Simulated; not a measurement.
# Timings for C5H6BF: HF and r²SCAN

C5H6BF (SMILES BC1C=CC=C1F) has 13 atoms, and is taken here as neutral and with spin multiplicity 1. A run at the r²SCAN-D4/def2-SVP level (128 basis functions) needed 2.3 s, on 2 threads of an Intel Xeon at 2.7 GHz.

Neighbour distances include: C–F 1.34 Å, C–C 1.35 to 1.49 Å, B–C 1.59 Å, C–H 1.07 to 1.09 Å. Single points, computed with an electronic-structure code. Each one ran with 2 threads of an Intel Xeon at 2.7 GHz.

| Method | Basis | Energy (hartree) | HOMO–LUMO gap (eV) | Wall time | Notes |
| --- | --- | --- | --- | --- | --- |
| r²SCAN-D4 | def2-SVP (128 functions) | −318.34972 | 3.44 | 2.3 s | no search from other starts |
| HF | STO-3G (41 functions) | −312.85438 | – | 0.30 s |  |

No ratio is drawn from the two times, since the runs differ in settings.

The r²SCAN-D4/def2-SVP run was launched with `dft run input.yaml --threads 2 --pin off --max-ram 5220MiB --events-out events.jsonl --progress --plain --runs-dir runs`.

Each time is the wall time of a single run on a host shared with other jobs, which makes it rough. The times of the program are those of a development build of December 2026. Unless noted, its times include a search for a lower state from other starts. Results belong to these settings; their convergence is not shown here.
